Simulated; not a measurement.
# CH8AlBSi: results and run times by method

CH8AlBSi has 12 atoms, and is taken here as neutral and with spin multiplicity 1. A run at the r²SCAN-D4/def2-SVP level (104 basis functions) needed 2.4 s, on 2 threads of an Arm Neoverse V1. Every run below took under ten seconds.

Neighbour distances include: Si–C 1.90 Å, Al–C 2.02 Å, Al–B 2.39 Å, B–C 1.52 Å. Single points, computed with an electronic-structure code. Hardware for each run: 2 threads of an Arm Neoverse V1.
- r²SCAN-D4 (def2-SVP, 104 functions; no search from other starts): 2.4 s; energy −599.33080 hartree
- HF (STO-3G, 36 functions): 0.16 s; energy −591.04265 hartree

No cost ratio is given, since the runs differ in settings.

The r²SCAN-D4/def2-SVP run was launched with `dft run input.yaml --threads 2 --pin off --max-ram 4350MiB --events-out events.jsonl --progress --plain --runs-dir runs`.

Each time is the wall time of a single run on a shared host, where other jobs can slow it. The program was a development build of December 2026, and later builds may differ in speed. Unless noted, its times include a search for a lower state from other starts. The results hold for the settings shown, and need not be converged.
